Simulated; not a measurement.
# How long does CCSD(T) take for SnPNH3?

SnPNH3 (SMILES [NH2+]1[PH]=[Sn-]1) has 6 atoms, and is taken here as neutral and with spin multiplicity 2. A run at the CCSD(T)/def2-SVP level (73 basis functions) finished in 16 s, on 1 thread of an Arm Neoverse V2.

Neighbour distances include: Sn–P 2.62 Å, Sn–N 2.35 Å, P–N 1.85 Å, P–H 1.43 Å. Single points, run with an electronic-structure code. Settings: unrestricted; core potential. Each run used 1 thread of an Arm Neoverse V2.

| Method | Basis | Energy (hartree) | Correlation energy (hartree) | Dipole (D) | Wall time | Notes |
| --- | --- | --- | --- | --- | --- | --- |
| PBE0 | def2-TZVPD (163 functions) | −612.05332 | – | 2.14 | 15 s | also forces |
| MP2 | def2-TZVPP (165 functions) | −610.98375 | −0.66427 | – | 13 s | 10 frozen orbitals |
| CCSD(T) | def2-SVP (73 functions) | −610.55056 | −0.42353 | – | 16 s | 10 frozen orbitals |

No ratio to PBE0/def2-TZVPD is drawn for MP2/def2-TZVPP or CCSD(T)/def2-SVP, since the runs differ in settings.

Another geometry was used too. Neighbour distances include: Sn–P 2.50 Å, Sn–N 2.42 Å, P–N 1.80 Å, P–H 1.40 Å. Single point, computed with an electronic-structure code. Settings: def2-SVP (73 functions); unrestricted; no search from other starts; core potential. r²SCAN-D4 took 4.8 s on 1 thread of an Arm Neoverse V2. Result: energy −612.06894 hartree.

The CCSD(T)/def2-SVP run was launched with `dft run input.yaml --threads 1 --pin off --max-ram 2610MiB --events-out events.jsonl --progress --plain --runs-dir runs`.

Each time is the wall time of a single run on a host shared with other jobs, which makes it rough. The program was a development build of December 2026, and later builds may differ in speed. Unless noted, its times include a search for a lower state from other starts. Results belong to these settings; their convergence is not shown here.
